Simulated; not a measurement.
# C4H2FNO2 at 2 levels of theory: results, times and hardware

C4H2FNO2 (SMILES N#CC1OC(F)C1=O) has 10 atoms, and is taken here as neutral and with spin multiplicity 3, which need not be its ground state. A run at the PBE0/def2-SVPD level (185 basis functions) finished in 30 s, on 2 threads of an Intel Xeon at 2.5 GHz (Skylake/Cascade Lake).

Neighbour distances include: C–F 1.36 Å, C–O 1.18 to 1.44 Å, C–N 1.16 Å, C–C 1.46 to 1.57 Å. Single point, run with an electronic-structure code. Settings: def2-SVPD (185 functions); unrestricted. PBE0 took 30 s on 2 threads of an Intel Xeon at 2.5 GHz (Skylake/Cascade Lake). Result: energy −457.65313 hartree.

Another geometry was used too. Neighbour distances include: C–F 1.36 Å, C–O 1.18 to 1.44 Å, C–N 1.14 Å, C–C 1.45 to 1.54 Å. Single point, run with an electronic-structure code. Settings: def2-SVP (122 functions); unrestricted; no search from other starts. r²SCAN-D4 took 16 s on 2 threads of an Intel Xeon at 2.5 GHz (Skylake/Cascade Lake). Result: energy −457.88623 hartree.

The PBE0/def2-SVPD run was launched with `dft run input.yaml --threads 2 --pin off --max-ram 5220MiB --events-out events.jsonl --progress --plain --runs-dir runs`.

Each time is the wall time of a single run on a shared host, where other jobs can slow it. The program was a development build of December 2026, and later builds may differ in speed. Unless noted, its times include a search for a lower state from other starts. Results belong to these settings; their convergence is not shown here.
